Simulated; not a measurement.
# What LDA and CCSD(T) cost for C2H6AlN

C2H6AlN (SMILES C[CH]1[NH][AlH]1) has 10 atoms, and is taken here as neutral and with spin multiplicity 1. A run at the CCSD(T)/def2-TZVPP level (219 basis functions) needed 40 s, on 2 threads of an Intel Xeon Platinum 8581C (Emerald Rapids). Every run below took under a minute.

Neighbour distances include: Al–N 1.72 Å, Al–C 1.93 Å, C–N 1.50 Å, C–C 1.51 Å. Single points, run with an electronic-structure code. Each run used 2 threads of an Intel Xeon Platinum 8581C (Emerald Rapids).

| Method | Basis | Energy (hartree) | Correlation energy (hartree) | HOMO–LUMO gap (eV) | Dipole (D) | Wall time | Notes |
| --- | --- | --- | --- | --- | --- | --- | --- |
| LDA | def2-TZVPP (219 functions) | −374.76451 | – | 3.59 | – | 0.95 s |  |
| BLYP-D4 | def2-TZVPP (219 functions) | −376.97362 | – | 3.66 | – | 1.6 s |  |
| B97M-V | def2-TZVPP (219 functions) | −376.95370 | – | 4.06 | – | 5.5 s |  |
| r²SCAN-D4 | def2-TZVPP (219 functions) | −376.90960 | – | 4.18 | 0.58 | 3.0 s | also forces |
| CAM-B3LYP-D4 | def2-TZVPP (219 functions) | −376.95474 | – | 7.82 | – | 2.4 s |  |
| HSE06-D4 | def2-TZVPP (219 functions) | −376.72982 | – | 4.82 | – | 2.2 s |  |
| PBE0-D4 | def2-TZVPP (219 functions) | −376.74399 | – | 5.58 | – | 2.0 s |  |
| PBE-QIDH | def2-TZVPP (219 functions) | −376.62963 | – | – | – | 3.9 s | 8 frozen orbitals |
| MP2 | def2-QZVPP (421 functions) | −376.29017 | −0.67764 | – | – | 15 s | 8 frozen orbitals |
| RPA@PBE | def2-TZVPP (219 functions) | −376.61733 | −1.06322 | – | – | 4.1 s | 8 frozen orbitals |
| CCSD(T) | def2-TZVPP (219 functions) | −376.29568 | −0.69688 | – | – | 40 s | 8 frozen orbitals |

On like hardware and at like settings, PBE-QIDH/def2-TZVPP took about 2.5 times as long as BLYP-D4/def2-TZVPP, RPA@PBE/def2-TZVPP about 2.7 times and CCSD(T)/def2-TZVPP about 26 times. No ratio to BLYP-D4/def2-TZVPP is drawn for r²SCAN-D4/def2-TZVPP or MP2/def2-QZVPP, since the runs differ in settings.

The CCSD(T)/def2-TZVPP run was launched with `dft run in.yaml --threads 2 --pin off --events-out ev --progress --plain --max-ram 4352MiB`.

Times are wall-clock times, each measured once on a shared host, where other jobs can slow it. The program was a development build of December 2026, and later builds may differ in speed. Unless noted, its times include a search for a lower state from other starts. Results belong to these settings; their convergence is not shown here.
